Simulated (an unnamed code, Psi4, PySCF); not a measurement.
C2H4O at 25 levels of theory: results, times and hardware

C2H4O has 7 atoms, and is taken here as neutral and with spin multiplicity 1. A run at the CCSDT(Q)/cc-pVTZ level (146 basis functions) finished in 56 s in the unnamed code, on one NVIDIA H100 GPU and 5 threads of an AMD EPYC 7R13 (Zen 3).

Neighbour distances: C–O 1.44 Å, C–C 1.46 Å, C–H 1.09 Å. Single points, computed with the unnamed code.

Method          Basis                    Energy (hartree)  Correlation energy (hartree)  HOMO–LUMO gap (eV)  Dipole (D)  Wall time  Hardware                                            Notes
BLYP            cc-pVTZ (146 functions)  −153.79445        –                             –                   –           7.0 s      1 × NVIDIA H100 + 5 threads, AMD EPYC 7R13 (Zen 3)
PBE             cc-pVTZ (146 functions)  −153.66090        –                             6.90                –           8.5 s      1 × NVIDIA H100 + 5 threads, AMD EPYC 7R13 (Zen 3)
B97M-V          cc-pVTZ (146 functions)  −153.82271        –                             –                   –           4.7 s      1 × NVIDIA H100 + 5 threads, AMD EPYC 7R13 (Zen 3)
r²SCAN          cc-pVTZ (146 functions)  −153.75953        –                             –                   1.86        4.6 s      1 × NVIDIA H100 + 5 threads, AMD EPYC 7R13 (Zen 3)  also forces
HF              cc-pVTZ (146 functions)  −152.92500        –                             –                   –           1.1 s      1 thread, AMD EPYC 7R13 (Zen 3)                     unrestricted
B3LYP           cc-pVTZ (146 functions)  −153.84875        –                             –                   –           2.6 s      1 × NVIDIA H100 + 5 threads, AMD EPYC 7R13 (Zen 3)
HSE06           cc-pVTZ (146 functions)  −153.66057        –                             –                   –           4.5 s      1 × NVIDIA H100 + 5 threads, AMD EPYC 7R13 (Zen 3)
r²SCANh         cc-pVTZ (146 functions)  −153.75089        –                             –                   –           2.5 s      1 × NVIDIA H100 + 5 threads, AMD EPYC 7R13 (Zen 3)
B2PLYP          cc-pVTZ (146 functions)  −153.72183        –                             –                   –           22 s       1 × NVIDIA H100 + 5 threads, AMD EPYC 7R13 (Zen 3)  3 frozen orbitals
RPA@PBE         cc-pVTZ (146 functions)  −153.81629        −0.92205                      –                   –           2.8 s      1 × NVIDIA H100 + 5 threads, AMD EPYC 7R13 (Zen 3)  3 frozen orbitals
SC-NEVPT2(8,8)  cc-pVTZ (146 functions)  −153.47652        –                             –                   –           12 s       1 × NVIDIA H100 + 5 threads, AMD EPYC 7R13 (Zen 3)  frozen core
CCSD(T)         cc-pVTZ (146 functions)  −153.54362        −0.61862                      –                   –           9.5 s      1 × NVIDIA H100 + 5 threads, AMD EPYC 7R13 (Zen 3)  3 frozen orbitals; also forces
CCSD(T)         cc-pVQZ (285 functions)  −153.59094        −0.65469                      –                   –           6.0 s      1 × NVIDIA H100 + 5 threads, AMD EPYC 7R13 (Zen 3)  3 frozen orbitals
BCCD(T)         cc-pVTZ (146 functions)  −153.54377        −0.61876                      –                   –           5.5 s      1 × NVIDIA H100 + 5 threads, AMD EPYC 7R13 (Zen 3)  3 frozen orbitals
CCSDT(Q)        cc-pVTZ (146 functions)  −153.54501        −0.62000                      –                   –           56 s       1 × NVIDIA H100 + 5 threads, AMD EPYC 7R13 (Zen 3)  3 frozen orbitals
CCSDTQ          6-31G (35 functions)     −153.12049        −0.33720                      –                   –           12 s       1 × NVIDIA H100 + 5 threads, AMD EPYC 7R13 (Zen 3)  3 frozen orbitals
full CI         STO-3G (19 functions)    −151.12191        –                             –                   –           9.0 s      1 × NVIDIA H100 + 5 threads, AMD EPYC 7R13 (Zen 3)  3 frozen orbitals

No ratio to PBE/cc-pVTZ is drawn for the higher levels, because of different settings or a GPU on a shared host. CCSDT(Q)/cc-pVTZ lies 1.39 millihartree below CCSD(T)/cc-pVTZ.

Another geometry was used too. Neighbour distances: C–O 1.42 Å, C–C 1.46 Å, C–H 1.09 Å. Single points, computed with Psi4 1.11. Settings: def2-SVPD (95 functions).

Method   Energy (hartree)  Correlation energy (hartree)  HOMO–LUMO gap (eV)  Dipole (D)  Hardware                                             Notes
PBE      −153.50112        –                             6.63                1.78        1 thread, Intel Xeon Platinum 8259CL (Cascade Lake)  also forces
r²SCAN   −153.59330        –                             7.89                1.85        1 thread, Intel Xeon 6975P-C (Granite Rapids)
HF       −152.76109        –                             15.12               2.24        1 thread, AMD EPYC 7R43 (Zen 3)                      also forces
ωB97X-V  −153.63664        –                             13.02               1.98        1 thread, Intel Xeon 6975P-C (Granite Rapids)
B2PLYP   −153.52967        –                             –                   –           1 thread, Intel Xeon Platinum 8259CL (Cascade Lake)  3 frozen orbitals; density fitting for correlation
MP2      −153.24093        −0.47983                      –                   –           1 thread, AMD EPYC 7R43 (Zen 3)                      3 frozen orbitals
MP3      −153.25989        −0.49880                      –                   –           1 thread, Intel Xeon 6975P-C (Granite Rapids)        3 frozen orbitals
CCSD(T)  −153.28357        −0.52247                      –                   –           1 thread, Intel Xeon Platinum 8259CL (Cascade Lake)  3 frozen orbitals

No ratio to PBE is drawn for the higher levels, since the runs differ in hardware or settings. MP2 gives 92 % of the correlation energy of CCSD(T).

Neighbour distances at the start: C–O 1.43 Å, C–C 1.47 Å, C–H 1.11 Å. Geometry optimisations, computed with the unnamed code.

Method     Basis                       Energy (hartree)  Dipole (D)  Wall time  Hardware                                                Notes
PBE-D4     def2-SVP (62 functions)     −153.48979        1.74        3.1 s      2 threads, Arm Neoverse V1
r²SCAN-D4  def2-TZVPP (149 functions)  −153.76568        1.83        5.7 s      4 threads, Intel Xeon Platinum 8488C (Sapphire Rapids)
B3LYP-D4   def2-TZVPP (149 functions)  −153.85983        1.92        4.8 s      4 threads, Intel Xeon Platinum 8488C (Sapphire Rapids)
B2PLYP     def2-TZVPP (149 functions)  −153.72822        –           19 s       4 threads, Arm Neoverse V2                              3 frozen orbitals

No ratio to PBE-D4/def2-SVP is drawn for r²SCAN-D4/def2-TZVPP, B3LYP-D4/def2-TZVPP or B2PLYP/def2-TZVPP, since the runs differ in hardware and settings.

Another geometry was used too. Neighbour distances: C–O 1.41 Å, C–C 1.46 Å, C–H 1.10 Å. Single points, computed with PySCF 2.14.0 (with in-house routines). Settings: def2-TZVP (117 functions); density fitting. Hardware for each run: 1 thread of an Arm Neoverse V1.

Method         Energy (hartree)  HOMO–LUMO gap (eV)  Dipole (D)
PBE-D3(BJ)     −153.66875        7.13                1.66
r²SCAN-D3(BJ)  −153.76346        8.29                1.73
HF             −152.93033        16.58               2.10
PBE0-D3(BJ)    −153.67648        9.66                1.79

No ratio to PBE-D3(BJ) is drawn for r²SCAN-D3(BJ) or PBE0-D3(BJ), because of different settings or a very short run.

The CCSDT(Q)/cc-pVTZ run was launched with:
    dft run in.yaml --threads 5 --pin off --events-out ev --progress --plain --max-ram 130560MiB --backend cuda --devices 0, --max-vram 75GiB

Times are wall-clock times, each measured once on a host shared with other jobs, which makes it rough. The unnamed code was a development build of December 2026, and later builds may differ in speed. Unless noted, its times include a search for a lower state from other starts. The results hold for the settings shown, and need not be converged.
